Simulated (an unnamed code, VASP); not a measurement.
# CaO at 10 levels of theory: results, times and hardware

The system is a crystal of composition CaO. A run at the G₀W₀@PBE level (2 atoms, 6×6×6 k mesh) took 39 s in the unnamed code, on one NVIDIA H100 GPU and 1 thread of an AMD EPYC 7R13 (Zen 3).

Cell: 2 atoms, space group Pm-3m, edges of 2.903 Å, angles of 90°, 12.24 Å³ per atom. Single points, computed with the unnamed code. Settings: no spin polarisation.

| Method | Basis | k mesh | Gap (eV) | Pressure (GPa) | Correlation energy (eV/atom) | Wall time | Hardware | Notes |
| --- | --- | --- | --- | --- | --- | --- | --- | --- |
| PBE | PAW, 420 eV | 6×6×6 | 2.77 | 3.6 | – | 0.27 s | 4 threads, Arm Neoverse V1 | also forces and stress |
| r²SCAN | PAW, 500 eV | 8×8×8 | 3.28 | 0.0 | – | 1.6 s | 2 threads, Arm Neoverse V1 | also forces, stress, bands on a path and fields on a grid |
| HF | PAW, 420 eV | 6×6×6 | 13.44 | 5.1 | – | 19 s | 2 threads, Arm Neoverse V1 | also forces, stress and bands on a path |
| HSE06 | PAW, 420 eV | 6×6×6 | 4.48 | 0.5 | – | 6.8 s | 4 threads, Arm Neoverse V2 | also forces, stress and bands on a path |
| PBE0 | PAW, 420 eV | 6×6×6 | 5.23 | 0.4 | – | 17 s | 2 threads, Arm Neoverse V1 | also forces, stress and bands on a path |
| RPA@PBE | norm-conserving potentials, 1240 eV | 6×6×6 | – | – | −14.526 | 3.6 min | 1 × NVIDIA H100 + 2 threads, AMD EPYC 7R13 (Zen 3) | response to 321 eV, extrapolated |
| G₀W₀@HSE06 | PAW, 420 eV | 6×6×6 | 5.75 | – | – | 37 s | 1 × NVIDIA H100 + 1 thread, AMD EPYC 7R13 (Zen 3) | 134 empty bands; screening to 180 eV; contour deformation |
| G₀W₀@PBE | PAW, 420 eV | 6×6×6 | 5.15 | – | – | 39 s | 1 × NVIDIA H100 + 1 thread, AMD EPYC 7R13 (Zen 3) | 260 empty bands; screening to 260 eV; contour deformation |
| G₀W₀@PBE0 | PAW, 420 eV | 6×6×6 | 5.99 | – | – | 32 s | 1 × NVIDIA H100 + 1 thread, AMD EPYC 7R13 (Zen 3) | 134 empty bands; screening to 180 eV; contour deformation |

With matching settings and hardware, PBE0 took about 0.87 times as long as HF. A ratio under one can come from fewer iterations or a quieter host. No ratio to HF is drawn for the other higher levels, since the runs differ in hardware or settings. From PBE to HSE06 the gap goes from 2.77 to 4.48 eV. The 5.75 eV of G₀W₀@HSE06 is a quasiparticle gap; its starting point has 4.48 eV.

Starting cell: 2 atoms, space group Pm-3m, edges of 2.934 Å, angles of 90°, 12.63 Å³ per atom. Relaxations of cell and atoms, run with VASP 6.6.1. Settings: plane waves to 600 eV with PAW (Ca_sv, O); an 8×8×8 k mesh; no spin polarisation. Each one ran with 1 MPI rank on an Intel Xeon 6975P-C (Granite Rapids).

| Method | Relaxed volume (Å³/atom) | Gap (eV) |
| --- | --- | --- |
| LDA | 11.62 | 2.56 |
| r²SCAN | 12.33 | 3.28 |

The cell relaxes to 12.33 Å³ per atom with r²SCAN, against 11.62 with LDA.

Starting cell: 2 atoms, space group Pm-3m, edges of 2.903 Å, angles of 90°, 12.24 Å³ per atom. Relaxation of cell and atoms, computed with the unnamed code. Settings: plane waves to 420 eV with PAW; a 6×6×6 k mesh; no spin polarisation. HSE06 took 29 s on 2 threads of an Arm Neoverse V1. Result: relaxed volume 12.28 Å³/atom, gap 4.48 eV.

The HSE06 (relaxation) run was launched with `dft run input.yaml --threads 2 --pin off --max-ram 2211MiB --backend cpu --events-out ev --progress --plain --runs-dir out`.

Each time is the wall time of a single run on a shared host, where other jobs can slow it. Other jobs may have used the GPU too. The unnamed code was a development build of December 2026, and later builds may differ in speed. Gaps are read on the k mesh, which can miss the band edges. The results hold for the settings shown, and need not be converged.
